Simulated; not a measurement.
# Timings for NH3S: HF and r²SCAN

NH3S has 5 atoms, and is taken here as neutral and with spin multiplicity 1. A run at the r²SCAN-D4/def2-SVP level (47 basis functions) took 0.92 s, on 1 thread of an Arm Neoverse V2. Every run below took under ten seconds.

Neighbour distances: N–S 1.55 Å, S–H 1.39 to 1.42 Å, N–H 1.01 Å. Single points, run with an electronic-structure code. Hardware for each run: 1 thread of an Arm Neoverse V2.

| Method | Basis | Energy (hartree) | Wall time | Notes |
| --- | --- | --- | --- | --- |
| r²SCAN-D4 | def2-SVP (47 functions) | −454.40736 | 0.92 s | no search from other starts |
| HF | STO-3G (17 functions) | −448.43408 | 0.06 s |  |

No ratio is drawn from the two times, since the runs differ in settings.

The r²SCAN-D4/def2-SVP run was launched with `dft run input.yaml --threads 1 --pin off --max-ram 2610MiB --events-out events.jsonl --progress --plain --runs-dir runs`.

Times are wall-clock times, each measured once on a shared host, where other jobs can slow it. The program was a development build of December 2026, and later builds may differ in speed. Unless noted, its times include a search for a lower state from other starts. The results hold for the settings shown, and need not be converged.
